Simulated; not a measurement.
# Timings for ZnB32As32: PBEsol and HSE06

The system is a supercell of composition ZnB32As32 with a charge of +2 per cell. A run at the HSE06 level (65 atoms, 1×1×1 shifted k mesh) needed 25 s, on one NVIDIA GB300 GPU and 8 threads of an Arm Neoverse V2. Every run below took under a minute.

Cell: 65 atoms, edges of 9.536 Å, angles of 90°, 13.34 Å³ per atom. Single point with forces, populations and analysis of states, run with an electronic-structure code. Settings: plane waves to 420 eV with PAW; a 1×1×1 shifted k mesh; no spin polarisation; symmetry off. HSE06 took 25 s on one NVIDIA GB300 GPU and 8 threads of an Arm Neoverse V2. Result: largest force 0.092 eV/Å.

At one k point in this cell, the results of HSE06 may be off.

Starting cell: 65 atoms, edges of 9.536 Å, angles of 90°, 13.34 Å³ per atom. Its atoms' positions may differ from those above. Relaxation of the atoms, computed with an electronic-structure code. Further output: populations. Settings: plane waves to 420 eV with PAW; a 1×1×1 shifted k mesh; no spin polarisation; symmetry off. PBEsol took 8.7 s on one NVIDIA GB300 GPU and 8 threads of an Arm Neoverse V2. Result: gap 1.42 eV.

The HSE06 run was launched with `dft run in.yaml --threads 8 --pin off --max-ram 118750MiB --runs-dir r --events-out ev --progress --plain --backend cuda --devices 0,`.

Each time is the wall time of a single run on a shared host, where other jobs can slow it. Other jobs may have used the GPU too. The times of the program are those of a development build of December 2026. Gaps lie between the cell's highest filled and lowest empty level on the k mesh. The results hold for the settings shown, and need not be converged.
